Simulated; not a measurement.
# What HF and r²SCAN cost for CH5BSi

CH5BSi has 8 atoms, and is taken here with a charge of +1 and with spin multiplicity 2. A run at the r²SCAN-D4/def2-SVP level (71 basis functions) finished in 1.5 s, on 1 thread of an Intel Xeon 6975P-C (Granite Rapids). Every run below took under ten seconds.

Neighbour distances include: Si–C 1.88 Å, B–C 1.60 Å, Si–H 1.47 Å, C–H 1.10 Å. Single points, computed with an electronic-structure code. Settings: unrestricted. Hardware for each run: 1 thread of an Intel Xeon 6975P-C (Granite Rapids).
- r²SCAN-D4 (def2-SVP, 71 functions; no search from other starts): 1.5 s; energy −354.84077 hartree
- HF (STO-3G, 24 functions): 0.12 s; energy −350.02234 hartree

No ratio is drawn from the two times, since the runs differ in settings.

The r²SCAN-D4/def2-SVP run was launched with `dft run input.yaml --threads 1 --pin off --max-ram 2610MiB --events-out events.jsonl --progress --plain --runs-dir runs`.

Each time is the wall time of a single run on a host shared with other jobs, which makes it rough. The program was a development build of December 2026, and later builds may differ in speed. Unless noted, its times include a search for a lower state from other starts. Results belong to these settings; their convergence is not shown here.
